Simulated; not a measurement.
# CH7BGaOP at 2 levels of theory: results, times and hardware

CH7BGaOP has 12 atoms, and is taken here with a charge of −1 and with spin multiplicity 2. A run at the ωB97/cc-pVDZ level (122 basis functions) took 7.0 s, on 4 threads of an AMD EPYC 9B45 (Zen 5). Every run below took under ten seconds.

Neighbour distances include: Ga–P 2.33 Å, Ga–C 1.98 Å, Ga–B 2.10 Å, B–O 1.36 Å. Single point with forces, computed with an electronic-structure code. Settings: cc-pVDZ (122 functions); unrestricted. ωB97 took 7.0 s on 4 threads of an AMD EPYC 9B45 (Zen 5). Result: energy −2408.68798 hartree.

Another geometry was used too. Neighbour distances include: Ga–P 2.54 Å, Ga–C 1.95 Å, Ga–B 2.11 Å, B–O 1.44 Å. The geometry need not be a minimum. Single point with forces, computed with an electronic-structure code. Settings: cc-pVTZ (265 functions); unrestricted. SVWN5 took 3.3 s on 4 threads of an AMD EPYC 9B45 (Zen 5). Result: energy −2403.18572 hartree.

The ωB97/cc-pVDZ run was launched with `dft run in.yaml --threads 4 --pin off --events-out ev --progress --plain --max-ram 10444MiB`.

Times are wall-clock times, each measured once on a shared host, where other jobs can slow it. The program was a development build of December 2026, and later builds may differ in speed. Unless noted, its times include a search for a lower state from other starts. The results hold for the settings shown, and need not be converged.
